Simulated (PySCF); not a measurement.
How long does PBE0 take for C3H6BNO2?

C3H6BNO2 (SMILES [BH3-][N+]#CCOC=O) has 13 atoms, and is taken here as neutral and with spin multiplicity 1. An NMR calculation at the PBE0/pcSseg-2 level (336 basis functions) took 58 s in PySCF, on 1 thread of an Arm Neoverse V2. Every run below took under a minute.

Neighbour distances include: C–O 1.19 to 1.41 Å, C–N 1.15 Å, B–N 1.52 Å, C–C 1.46 Å. NMR calculation, computed with PySCF 2.14.0 (with in-house routines). Settings: pcSseg-2 (336 functions); density fitting. PBE0 took 58 s on 1 thread of an Arm Neoverse V2. Result: mean C shielding 75.2 ppm, mean H shielding 27.19 ppm, HOMO–LUMO gap 6.46 eV.

Another geometry was used too. Neighbour distances include: C–O 1.19 to 1.43 Å, C–N 1.15 Å, B–N 1.45 Å, C–C 1.44 Å. TDDFT calculation with polarisability, run with PySCF 2.14.0 (with in-house routines). Settings: 6-31G* (110 functions); density fitting. PW91 (1 singlet and 5 triplets) took 17 s on 1 thread of an Intel Xeon Platinum 8375C (Ice Lake). Result: lowest singlet excitation 4.50 eV, HOMO–LUMO gap 4.40 eV.

Times are wall-clock times, each measured once on a host shared with other jobs, which makes it rough. Results belong to these settings; their convergence is not shown here.
